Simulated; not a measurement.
# What r²SCAN and CCSD(T) cost for C4H11OP

C4H11OP (SMILES CCC[PH](C)=O) has 17 atoms, and is taken here as neutral and with spin multiplicity 1. A run at the CCSD(T)/def2-SVP level (143 basis functions) finished in 26 s, on 4 threads of an Arm Neoverse V1. Every run below took under a minute.

Neighbour distances include: P–O 1.51 Å, C–P 1.83 to 1.84 Å, C–C 1.53 Å, P–H 1.45 Å. Single points, run with an electronic-structure code. Each run used 4 threads of an Arm Neoverse V1.
- MP2 (def2-TZVPP, 351 functions; 10 frozen orbitals): 8.1 s; energy −574.72438 hartree, correlation energy −1.10694 hartree
- CCSD(T) (def2-SVP, 143 functions; 10 frozen orbitals): 26 s; energy −574.20211 hartree, correlation energy −0.99158 hartree

No ratio is drawn from the two times, since the runs differ in settings.

Another geometry was used too. Neighbour distances include: P–O 1.46 Å, C–P 1.83 Å, C–C 1.52 Å, P–H 1.40 Å. Single point, run with an electronic-structure code. Settings: def2-SVP (143 functions); no search from other starts. r²SCAN-D4 took 1.9 s on 4 threads of an Arm Neoverse V1. Result: energy −575.19791 hartree.

The CCSD(T)/def2-SVP run was launched with `dft run input.yaml --threads 4 --pin off --max-ram 7830MiB --events-out events.jsonl --progress --plain --runs-dir runs`.

Times are wall-clock times, each measured once on a shared host, where other jobs can slow it. The times of the program are those of a development build of December 2026. Unless noted, its times include a search for a lower state from other starts. Results belong to these settings; their convergence is not shown here.
